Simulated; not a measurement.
# CClFI: results and run times by method

CClFI has 4 atoms, and is taken here with a charge of +1 and with spin multiplicity 1. A run at the B3LYP-D4/def2-TZVPP level (154 basis functions) needed 3.1 s, on 2 threads of an Arm Neoverse V1. Every run below took under a minute.

Neighbour distances: C–I 1.95 Å, C–F 1.24 Å. No bond of normal length joins CFI and Cl, which come within 2.27 Å. Single points, run with an electronic-structure code. Settings: def2-TZVPP (154 functions); core potential. Hardware for each run: 2 threads of an Arm Neoverse V1.
- PBE-D4: 6.0 s; energy −895.07511 hartree
- r²SCAN-D4: 7.5 s; energy −895.41298 hartree
- B3LYP-D4: 3.1 s; energy −895.49641 hartree
- PBE0-D4: 3.1 s; energy −895.09404 hartree, HOMO–LUMO gap 2.05 eV
- ωB97M-V: 12 s; energy −895.27854 hartree

At the same numerical settings on the same kind of machine, r²SCAN-D4 took about 1.2 times as long as PBE-D4, and ωB97M-V about 2.0 times.

The B3LYP-D4 run was launched with `dft run in.yaml --threads 2 --pin off --events-out ev --progress --plain --max-ram 4352MiB`.

Each time is the wall time of a single run on a host shared with other jobs, which makes it rough. The times of the program are those of a development build of December 2026. Unless noted, its times include a search for a lower state from other starts. Results belong to these settings; their convergence is not shown here.
